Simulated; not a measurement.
# What PBE and CCSD(T) cost for C4H6O

C4H6O has 11 atoms, and is taken here as neutral and with spin multiplicity 1. A run at the CCSD(T)/def2-TZVPP level (239 basis functions) took 2.0 min, on 4 threads of an Arm Neoverse V2. Every run below took under five minutes.

Neighbour distances: C–O 1.24 Å, C–C 1.38 to 1.55 Å, C–H 1.09 to 1.10 Å. Single points, computed with an electronic-structure code. Hardware for each run: 4 threads of an Arm Neoverse V2.

| Method | Basis | Energy (hartree) | Correlation energy (hartree) | HOMO–LUMO gap (eV) | Dipole (D) | Wall time | Notes |
| --- | --- | --- | --- | --- | --- | --- | --- |
| PBE-D4 | def2-TZVPP (239 functions) | −230.93207 | – | 1.62 | 3.50 | 2.4 s | also forces |
| r²SCAN-D4 | def2-TZVPP (239 functions) | −231.07920 | – | 2.11 | 3.67 | 3.3 s | also forces |
| B3LYP-D4 | def2-TZVPP (239 functions) | −231.22856 | – | 3.55 | 3.75 | 3.1 s | also forces |
| PBE0-D4 | def2-TZVPP (239 functions) | −230.93810 | – | 3.95 | – | 2.0 s |  |
| ωB97X-V | def2-TZVPP (239 functions) | −231.13256 | – | 8.67 | – | 6.5 s |  |
| B2PLYP | def2-TZVPP (239 functions) | −231.01460 | – | – | – | 4.0 s | 5 frozen orbitals |
| MP2 | def2-QZVPP (465 functions) | −230.71771 | −0.93191 | – | – | 21 s | 5 frozen orbitals |
| CCSD(T) | def2-TZVPP (239 functions) | −230.72890 | −0.95375 | – | – | 2.0 min | 5 frozen orbitals |

On like hardware and at like settings, r²SCAN-D4/def2-TZVPP took about 1.4 times as long as PBE-D4/def2-TZVPP, and B3LYP-D4/def2-TZVPP about 1.3 times. No ratio to PBE-D4/def2-TZVPP is drawn for the other higher levels, since the runs differ in settings.

The CCSD(T)/def2-TZVPP run was launched with `dft run in.yaml --threads 4 --pin off --events-out ev --progress --plain --max-ram 10444MiB`.

Each time is the wall time of a single run on a shared host, where other jobs can slow it. The times of the program are those of a development build of December 2026. Unless noted, its times include a search for a lower state from other starts. Results belong to these settings; their convergence is not shown here.
